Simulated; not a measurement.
# C3H4Mg at 4 levels of theory: results, times and hardware

C3H4Mg has 8 atoms, and is taken here as neutral and with spin multiplicity 1. A run at the CCSD(T)/def2-TZVP level (149 basis functions) took 45 s, on 2 threads of an Intel Xeon at 2.5 GHz (Skylake/Cascade Lake). Every run below took under a minute.

Neighbour distances: Mg–C 2.08 to 2.50 Å, C–C 1.28 to 1.31 Å, Mg–H 1.63 Å, C–H 1.08 Å. Single points, computed with an electronic-structure code. Hardware for each run: 2 threads of an Intel Xeon at 2.5 GHz (Skylake/Cascade Lake).
- r²SCAN-D4 (def2-SVP, 80 functions; no search from other starts): 2.0 s; energy −316.45350 hartree, HOMO–LUMO gap 4.02 eV
- HF (STO-3G, 28 functions): 0.31 s; energy −311.51927 hartree

No ratio is drawn from the two times, since the runs differ in settings.

Neighbour distances at the start: Mg–C 2.10 to 2.32 Å, C–C 1.31 to 1.35 Å, Mg–H 1.70 Å, C–H 1.10 Å. Geometry optimisation, run with an electronic-structure code. Settings: def2-SVPD (113 functions). PBE0-D4 took 26 s on 1 thread of an Intel Xeon 6975P-C (Granite Rapids). Result: energy −316.31949 hartree, dipole 0.75 D.

Another geometry was used too. Neighbour distances: Mg–C 2.08 to 2.37 Å, C–C 1.29 to 1.33 Å, Mg–H 1.69 Å, C–H 1.08 Å. Single point, run with an electronic-structure code. Settings: def2-TZVP (149 functions). CCSD(T) (4 frozen orbitals) took 45 s on 2 threads of an Intel Xeon at 2.5 GHz (Skylake/Cascade Lake). Result: energy −316.22877 hartree, correlation energy −0.72860 hartree.

The CCSD(T)/def2-TZVP run was launched with `dft run input.yaml --threads 2 --pin off --max-ram 4350MiB --events-out events.jsonl --progress --plain --runs-dir runs`.

Each time is the wall time of a single run on a shared host, where other jobs can slow it. The program was a development build of December 2026, and later builds may differ in speed. Unless noted, its times include a search for a lower state from other starts. The results hold for the settings shown, and need not be converged.
